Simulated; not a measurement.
# Timings for C10: PBE, r²SCAN and more

The system is a sheet of composition C10. A run at the r²SCAN level (10 atoms, 24×24×1 k mesh) took 15 s, on 8 threads of an Arm Neoverse N1. Every run below took under a minute.

Cell: 10 atoms, edges of 2.461, 2.461 and 26.416 Å, angles of 90°, 90° and 120°. Single points with analysis of states, run with an electronic-structure code. Settings: a 24×24×1 k mesh; no spin polarisation. Each run used 8 threads of an Arm Neoverse N1.

| Method | Basis | Gap (eV) | Wall time |
| --- | --- | --- | --- |
| LDA | PAW, 420 eV | none | 7.9 s |
| PBE | PAW, 420 eV | none | 8.0 s |
| r²SCAN | PAW, 500 eV | none | 15 s |

No ratio to PBE is drawn for r²SCAN, since the runs differ in settings.

The r²SCAN run was launched with `dft run input.yaml --threads 8 --pin off --max-ram 14336MiB --backend cpu --events-out ev --progress --plain --runs-dir out`.

Times are wall-clock times, each measured once on a host shared with other jobs, which makes it rough. The program was a development build of December 2026, and later builds may differ in speed. Results belong to these settings; their convergence is not shown here.
